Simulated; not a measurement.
The cost of calculations on Si2HOF

Si2HOF (SMILES F[SiH][O+]=[Si]) has 5 atoms, and is taken here with a charge of +1 and with spin multiplicity 2. A run at the MP2/def2-TZVPP level (160 basis functions) took 11 s, on 1 thread of an Intel Xeon 6975P-C (Granite Rapids). Every run below took under a minute.

Neighbour distances: Si–F 1.59 Å, Si–O 1.57 to 1.76 Å, Si–H 1.49 Å. Single points, computed with an electronic-structure code. Settings: unrestricted. Each run used 1 thread of an Intel Xeon 6975P-C (Granite Rapids).

Method   Basis                       Energy (hartree)  Correlation energy (hartree)  Wall time  Notes
PBE0     def2-TZVPD (175 functions)  −754.11238        –                             6.6 s      also forces
MP2      def2-TZVPP (160 functions)  −753.32655        −0.64336                      11 s       12 frozen orbitals
CCSD(T)  def2-SVP (69 functions)     −752.77803        −0.53698                      5.4 s      12 frozen orbitals

No ratio to PBE0/def2-TZVPD is drawn for MP2/def2-TZVPP or CCSD(T)/def2-SVP, since the runs differ in settings.

Another geometry was used too. Neighbour distances: Si–F 1.58 Å, Si–O 1.60 to 1.62 Å, Si–H 1.42 Å. Single point, run with an electronic-structure code. Settings: def2-SVP (69 functions); unrestricted; no search from other starts. r²SCAN-D4 took 2.0 s on 1 thread of an Intel Xeon 6975P-C (Granite Rapids). Result: energy −753.95211 hartree.

The MP2/def2-TZVPP run was launched with:
    dft run input.yaml --threads 1 --pin off --max-ram 2610MiB --events-out events.jsonl --progress --plain --runs-dir runs

Times are wall-clock times, each measured once on a host shared with other jobs, which makes it rough. The program was a development build of December 2026, and later builds may differ in speed. Unless noted, its times include a search for a lower state from other starts. The results hold for the settings shown, and need not be converged.
